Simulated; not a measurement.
# C2H10InNSi at 11 levels of theory: results, times and hardware

C2H10InNSi (SMILES C[NH][In]([CH3])[SiH3]) has 15 atoms, and is taken here as neutral and with spin multiplicity 1. A run at the CCSD(T)/def2-SVP level (136 basis functions) finished in 16 s, on 4 threads of an Intel Xeon Platinum 8488C (Sapphire Rapids). Every run below took under a minute.

Neighbour distances include: In–Si 2.56 Å, In–N 2.02 Å, In–C 2.15 Å, C–N 1.44 Å. Single points, computed with an electronic-structure code. Settings: core potential. Hardware for each run: 4 threads of an Intel Xeon Platinum 8488C (Sapphire Rapids).

| Method | Basis | Energy (hartree) | Correlation energy (hartree) | HOMO–LUMO gap (eV) | Dipole (D) | Wall time | Notes |
| --- | --- | --- | --- | --- | --- | --- | --- |
| LDA | def2-TZVPP (325 functions) | −613.93824 | – | 3.18 | – | 1.7 s |  |
| BLYP-D4 | def2-TZVPP (325 functions) | −616.56401 | – | 3.20 | – | 2.5 s |  |
| B97M-V | def2-TZVPP (325 functions) | −616.58263 | – | 3.47 | – | 8.0 s |  |
| r²SCAN-D4 | def2-TZVPP (325 functions) | −616.62681 | – | 3.58 | 0.96 | 4.6 s | also forces |
| HSE06-D4 | def2-TZVPP (325 functions) | −616.36672 | – | 4.32 | – | 4.4 s |  |
| PBE0-D4 | def2-TZVPP (325 functions) | −616.38379 | – | 5.08 | – | 3.9 s |  |
| r²SCAN0-D4 | def2-TZVPP (325 functions) | −616.57558 | – | 5.33 | – | 5.5 s |  |
| B2PLYP | def2-TZVPP (325 functions) | −616.20251 | – | – | – | 10 s | 12 frozen orbitals |
| MP2 | def2-TZVPP (325 functions) | −615.19769 | −0.99838 | – | – | 6.5 s | 12 frozen orbitals |
| RPA@PBE | def2-TZVPP (325 functions) | −615.76740 | −1.63869 | – | – | 12 s | 12 frozen orbitals |
| CCSD(T) | def2-SVP (136 functions) | −614.68885 | −0.75331 | – | – | 16 s | 12 frozen orbitals |

With matching settings and hardware, B2PLYP/def2-TZVPP took about 5.9 times as long as LDA/def2-TZVPP, MP2/def2-TZVPP about 3.8 times and RPA@PBE/def2-TZVPP about 6.7 times. No ratio to LDA/def2-TZVPP is drawn for r²SCAN-D4/def2-TZVPP or CCSD(T)/def2-SVP, since the runs differ in settings.

The CCSD(T)/def2-SVP run was launched with `dft run in.yaml --threads 4 --pin off --events-out ev --progress --plain --max-ram 10444MiB`.

Times are wall-clock times, each measured once on a shared host, where other jobs can slow it. The times of the program are those of a development build of December 2026. Unless noted, its times include a search for a lower state from other starts. Results belong to these settings; their convergence is not shown here.
